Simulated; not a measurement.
# The cost of calculations on Mo18Te35F

The system is a supercell of composition Mo18Te35F with a charge of +1 per cell. A run at the HSE06 level (54 atoms, 1×1×1 shifted k mesh) needed 43 s, on one NVIDIA H100 GPU and 2 threads of an AMD EPYC 7R13 (Zen 3), building on an earlier run. Every run below took under a minute.

Cell: 54 atoms, edges of 10.419, 10.419 and 13.773 Å, angles of 90°, 90° and 120°, 23.98 Å³ per atom. Single points with forces, computed with an electronic-structure code. Settings: a 1×1×1 shifted k mesh; no spin polarisation. Hardware for each run: one NVIDIA H100 GPU and 2 threads of an AMD EPYC 7R13 (Zen 3).
- PBE (plane waves to 550 eV with PAW (an earlier set)): 6.2 s; gap 0.80 eV, largest force 0.032 eV/Å
- r²SCAN (plane waves to 500 eV with PAW (an earlier set)): 8.3 s; gap 0.96 eV, largest force 0.344 eV/Å
- HSE06 (plane waves to 420 eV with PAW (an earlier set); started from an earlier run; also populations and analysis of states): 43 s; gap 1.35 eV, largest force 0.570 eV/Å

No ratio to PBE is drawn for r²SCAN or HSE06, since the runs differ in settings.

Times are wall-clock times, each measured once on a shared host, where other jobs can slow it. Other jobs may have used the GPU too. The times of the program are those of a development build of December 2026. Gaps lie between the cell's highest filled and lowest empty level on the k mesh. The results hold for the settings shown, and need not be converged.
